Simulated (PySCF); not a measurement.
The cost of calculations on C3N3S3Tl

C3N3S3Tl has 10 atoms, and is taken here as neutral and with spin multiplicity 1. A run at the CAM-B3LYP level (164 basis functions) needed 35 s in PySCF, on 4 threads of an Intel Xeon at 2.5 GHz (Skylake/Cascade Lake), building on an earlier run. Every run below took under a minute.

Neighbour distances: Tl–N 2.12 Å, C–S 1.58 Å, C–N 1.21 Å. Single points with forces, computed with PySCF 2.14.0. Settings: Tl def2-SVP with ECP60, N def2-SVP, C def2-SVP, S def2-SVP (164 functions); density fitting; started from an earlier run. Each run used 4 threads of an Intel Xeon at 2.5 GHz (Skylake/Cascade Lake).

Method     Energy (hartree)  HOMO–LUMO gap (eV)  Dipole (D)  Wall time
BLYP       −1644.98214       1.51                0.58        24 s
CAM-B3LYP  −1644.88463       5.19                0.48        35 s

No cost ratio is given, because of a start from an earlier run.

The CAM-B3LYP run was launched with:
    OMP_NUM_THREADS=4 python run.py

Each time is the wall time of a single run on a shared host, where other jobs can slow it. Results belong to these settings; their convergence is not shown here.
